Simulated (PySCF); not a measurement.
# What PW91 and PBE0 cost for C4H7N2P

C4H7N2P (SMILES Cc1pcnn1C) has 14 atoms, and is taken here as neutral and with spin multiplicity 1. A TDDFT calculation at the PBE0/def2-SVPD level (200 basis functions) needed 25 s in PySCF, on 1 thread of an Arm Neoverse V1.

Neighbour distances include: C–P 1.73 to 1.76 Å, N–N 1.32 Å, C–N 1.31 to 1.44 Å, C–C 1.49 Å. TDDFT calculations with polarisability, run with PySCF 2.14.0 (with in-house routines). Settings: def2-SVPD (200 functions); density fitting. Hardware for each run: 1 thread of an Arm Neoverse V1.
- PW91 (1 singlet and 2 triplets): 31 s; lowest singlet excitation 5.04 eV, HOMO–LUMO gap 4.49 eV
- PBE0 (6 singlets and 2 triplets): 25 s; lowest singlet excitation 5.65 eV, HOMO–LUMO gap 6.33 eV

No ratio is drawn from the two times, since the runs differ in settings.

Each time is the wall time of a single run on a shared host, where other jobs can slow it. Results belong to these settings; their convergence is not shown here.
